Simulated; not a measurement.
# C4H12S5W: results and run times by method

C4H12S5W has 22 atoms, and is taken here as neutral and with spin multiplicity 1. A run at the PBE0-D4/def2-SVP level (238 basis functions) needed 7.0 s, on 4 threads of an Intel Xeon at 2.6 GHz. Every run below took under five minutes.

Neighbour distances: W–S 2.15 to 2.46 Å, C–S 1.82 to 1.83 Å, C–H 1.10 Å. Single points, computed with an electronic-structure code. Settings: def2-SVP (238 functions); no search from other starts; core potential. Hardware for each run: 4 threads of an Intel Xeon at 2.6 GHz.

| Method | Energy (hartree) | HOMO–LUMO gap (eV) | Wall time | Notes |
| --- | --- | --- | --- | --- |
| PBE-D4 | −2216.13275 | 1.36 | 4.0 s | started from an earlier run |
| PBE0-D4 | −2216.24407 | 2.95 | 7.0 s |  |

No cost ratio is given, since the runs differ in settings.

The starting geometry is the same as above. Geometry optimisation, computed with an electronic-structure code. Settings: def2-SVP (238 functions); no search from other starts; core potential. r²SCAN-D4 took 2.1 min on 4 threads of an Intel Xeon at 2.6 GHz. Result: energy −2216.95972 hartree, HOMO–LUMO gap 1.92 eV, dipole 3.76 D.

The PBE0-D4 run was launched with `dft run in.yaml --threads 4 --pin off --events-out ev --progress --plain --max-ram 6963MiB`.

Times are wall-clock times, each measured once on a host shared with other jobs, which makes it rough. The times of the program are those of a development build of December 2026. The results hold for the settings shown, and need not be converged.
